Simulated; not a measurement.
# B9N9: results and run times by method

B9N9 has 18 atoms, and is taken here with a charge of +1 and with spin multiplicity 2. A run at the PBE0-DH/6-31G* level (252 basis functions) needed 62 s, on 4 threads of an AMD EPYC 9R45 (Zen 5). Every run below took under five minutes.

Neighbour distances: B–N 1.45 to 1.51 Å, B–B 1.86 Å. Single points, run with an electronic-structure code. Settings: unrestricted. Each run used 4 threads of an AMD EPYC 9R45 (Zen 5).

| Method | Basis | Energy (hartree) | Wall time | Notes |
| --- | --- | --- | --- | --- |
| PBE-D4 | def2-SVP (252 functions) | −715.24663 | 4.6 s | no search from other starts; started from an earlier run |
| PBE0-D4 | def2-SVP (252 functions) | −715.26958 | 8.0 s | no search from other starts |
| PBE0-DH | 6-31G* (252 functions) | −715.69361 | 62 s | 18 frozen orbitals; also forces |

No ratio to PBE-D4/def2-SVP is drawn for PBE0-D4/def2-SVP or PBE0-DH/6-31G*, since the runs differ in settings.

The PBE0-DH/6-31G* run was launched with `dft run in.yaml --threads 4 --pin off --events-out ev --progress --plain --max-ram 6963MiB`.

Times are wall-clock times, each measured once on a shared host, where other jobs can slow it. The times of the program are those of a development build of December 2026. Unless noted, its times include a search for a lower state from other starts. The results hold for the settings shown, and need not be converged.
